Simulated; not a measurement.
In3AsN2 at 3 levels of theory: results, times and hardware

The system is a crystal of composition In3AsN2. A run at the HSE06 level (6 atoms, 6×6×2 k mesh) needed 85 s, on 4 threads of an Arm Neoverse N1. Every run below took under five minutes.

Cell: 6 atoms, space group P3m1, edges of 3.742, 3.742 and 9.540 Å, angles of 90°, 90° and 120°, 19.28 Å³ per atom. Single points with forces and stress, run with an electronic-structure code. Settings: no spin polarisation.

Method  Basis        k mesh   Gap (eV)  Pressure (GPa)  Largest force (eV/Å)  Wall time  Hardware                    Notes
PBE     PAW, 420 eV  12×12×4  none      3.0             0.188                 14 s       4 threads, Arm Neoverse V1  also bands on a path
r²SCAN  PAW, 500 eV  6×6×2    none      0.0             0.085                 8.6 s      4 threads, Arm Neoverse N1
HSE06   PAW, 420 eV  6×6×2    none      −0.6            0.101                 85 s       4 threads, Arm Neoverse N1  also fields on a grid

No ratio to PBE is drawn for r²SCAN or HSE06, since the runs differ in hardware and settings.

Starting cell: 6 atoms, space group P3m1, edges of 3.775, 3.775 and 9.687 Å, angles of 90°, 90° and 120°, 19.92 Å³ per atom. Relaxation of cell and atoms, computed with an electronic-structure code. Settings: plane waves to 500 eV with PAW; a 12×12×4 k mesh; no spin polarisation. r²SCAN took 93 s on 4 threads of an Arm Neoverse V1. Result: relaxed volume 19.28 Å³/atom, no gap.

The HSE06 run was launched with:
    dft run input.yaml --threads 4 --pin off --max-ram 4608MiB --backend cpu --events-out ev --progress --plain --runs-dir out

Times are wall-clock times, each measured once on a host shared with other jobs, which makes it rough. The program was a development build of December 2026, and later builds may differ in speed. Results belong to these settings; their convergence is not shown here.
